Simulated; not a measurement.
# What PBE and HSE06 cost for MgB17N17

The system is a supercell of composition MgB17N17. A run at the HSE06 level (35 atoms, 1×1×1 shifted k mesh) needed 11 s, on 8 threads of an Intel Xeon Platinum 8559C (Emerald Rapids). Every run below took under a minute.

Cell: 35 atoms, edges of 7.465, 7.465 and 6.495 Å, angles of 90°, 90° and 120°, 8.96 Å³ per atom. Single points with forces, run with an electronic-structure code. Settings: no spin polarisation. Each one ran with 8 threads of an Intel Xeon Platinum 8559C (Emerald Rapids).

| Method | Basis | k mesh | Gap (eV) | Largest force (eV/Å) | Wall time |
| --- | --- | --- | --- | --- | --- |
| LDA | PAW (an earlier set), 420 eV | 1×1×1 shifted | 2.59 | 0.273 | 0.87 s |
| PBE | PAW (an earlier set), 420 eV | 2×2×2 shifted | 2.67 | 0.343 | 2.1 s |
| r²SCAN | PAW (an earlier set), 500 eV | 1×1×1 shifted | 3.08 | 0.291 | 2.1 s |
| HSE06 | PAW (an earlier set), 420 eV | 1×1×1 shifted | 4.02 | 0.351 | 11 s |

No ratio to PBE is drawn for r²SCAN or HSE06, since the runs differ in settings. From LDA to HSE06 the gap goes from 2.59 to 4.02 eV.

The HSE06 run was launched with `dft run input.yaml --threads 8 --pin off --max-ram 19783MiB --backend cpu --events-out ev --progress --plain --runs-dir out`.

Each time is the wall time of a single run on a shared host, where other jobs can slow it. The times of the program are those of a development build of December 2026. Gaps lie between the cell's highest filled and lowest empty level on the k mesh. The 1×1×1 mesh is coarse, and a denser one would cost more. Results belong to these settings; their convergence is not shown here.
